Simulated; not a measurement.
# What r²SCAN and HSE06 cost for Ge127As

The system is a supercell of composition Ge127As with a charge of −1 per cell. A run at the HSE06 level (128 atoms, 1×1×1 shifted k mesh) finished in 4.0 min, on one NVIDIA GB200 GPU and 8 threads of an Arm Neoverse V2.

Cell: 128 atoms, edges of 16.053 Å, angles of 60°, 22.85 Å³ per atom. Single points with forces, populations and analysis of states, computed with an electronic-structure code. Settings: a 1×1×1 shifted k mesh; no spin polarisation; symmetry off. Each one ran with one NVIDIA GB200 GPU and 8 threads of an Arm Neoverse V2.

| Method | Basis | Gap (eV) | Largest force (eV/Å) | Wall time |
| --- | --- | --- | --- | --- |
| r²SCAN | PAW, 500 eV | 0.25 | 0.041 | 14 s |
| HSE06 | PAW, 420 eV | – | 0.062 | 4.0 min |

No ratio is drawn from the two times, since the runs differ in settings. At one k point in this cell, the results of HSE06 may be off.

The HSE06 run was launched with `dft run in.yaml --threads 8 --pin off --max-ram 118750MiB --runs-dir r --events-out ev --progress --plain --backend cuda --devices 0, --max-vram 170GiB`.

Each time is the wall time of a single run on a shared host, where other jobs can slow it. Other jobs may have used the GPU too. The times of the program are those of a development build of December 2026. Gaps lie between the cell's highest filled and lowest empty level on the k mesh. The results hold for the settings shown, and need not be converged.
